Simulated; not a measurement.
# The cost of calculations on AlNH2S

AlNH2S (SMILES [AlH2][N]=S) has 5 atoms, and is taken here as neutral and with spin multiplicity 1. A run at the r²SCAN-D4/def2-SVP level (60 basis functions) needed 3.6 s, on 1 thread of an Arm Neoverse N1. Every run below took under ten seconds.

Neighbour distances: N–S 1.55 Å, Al–N 1.78 Å, Al–H 1.54 Å. Single points, run with an electronic-structure code. Hardware for each run: 1 thread of an Arm Neoverse N1.

| Method | Basis | Energy (hartree) | Wall time | Notes |
| --- | --- | --- | --- | --- |
| r²SCAN-D4 | def2-SVP (60 functions) | −696.17756 | 3.6 s | no search from other starts |
| HF | STO-3G (25 functions) | −687.01043 | 0.24 s |  |

No ratio is drawn from the two times, since the runs differ in settings.

The r²SCAN-D4/def2-SVP run was launched with `dft run input.yaml --threads 1 --pin off --max-ram 2610MiB --events-out events.jsonl --progress --plain --runs-dir runs`.

Times are wall-clock times, each measured once on a shared host, where other jobs can slow it. The times of the program are those of a development build of December 2026. Unless noted, its times include a search for a lower state from other starts. The results hold for the settings shown, and need not be converged.
